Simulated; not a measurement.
# What PBE and CCSD(T) cost for C2H9AlSSi

C2H9AlSSi (SMILES C[SiH2][CH2][AlH][SH]) has 14 atoms, and is taken here as neutral and with spin multiplicity 1. A run at the CCSD(T)/def2-TZVPP level (314 basis functions) took 16 min, on 4 threads of an Arm Neoverse V1.

Neighbour distances include: Al–S 2.19 Å, Si–C 1.87 Å, Al–C 1.94 Å, S–H 1.35 Å. Single points, run with an electronic-structure code. Hardware for each run: 4 threads of an Arm Neoverse V1.

| Method | Basis | Energy (hartree) | Correlation energy (hartree) | HOMO–LUMO gap (eV) | Dipole (D) | Wall time | Notes |
| --- | --- | --- | --- | --- | --- | --- | --- |
| PBE-D4 | def2-TZVPP (314 functions) | −1011.29181 | – | 4.70 | 1.49 | 4.0 s | also forces |
| r²SCAN-D4 | def2-TZVPP (314 functions) | −1011.73719 | – | 5.29 | 1.57 | 8.0 s | also forces |
| B3LYP-D4 | def2-TZVPP (314 functions) | −1011.95642 | – | 6.19 | 1.56 | 9.5 s | also forces |
| PBE0-D4 | def2-TZVPP (314 functions) | −1011.39726 | – | 6.64 | – | 5.5 s |  |
| ωB97X-V | def2-TZVPP (314 functions) | −1011.69981 | – | 10.87 | – | 14 s |  |
| B2PLYP | def2-TZVPP (314 functions) | −1011.41793 | – | – | – | 9.0 s | 17 frozen orbitals |
| MP2 | def2-QZVPP (594 functions) | −1010.31099 | −0.79427 | – | – | 42 s | 17 frozen orbitals |
| CCSD(T) | def2-TZVPP (314 functions) | −1010.32994 | −0.84431 | – | – | 16 min | 17 frozen orbitals |

With matching settings and hardware, r²SCAN-D4/def2-TZVPP took about 2.0 times as long as PBE-D4/def2-TZVPP, and B3LYP-D4/def2-TZVPP about 2.4 times. No ratio to PBE-D4/def2-TZVPP is drawn for the other higher levels, since the runs differ in settings.

The CCSD(T)/def2-TZVPP run was launched with `dft run in.yaml --threads 4 --pin off --events-out ev --progress --plain --max-ram 10444MiB`.

Each time is the wall time of a single run on a host shared with other jobs, which makes it rough. The program was a development build of December 2026, and later builds may differ in speed. Unless noted, its times include a search for a lower state from other starts. The results hold for the settings shown, and need not be converged.
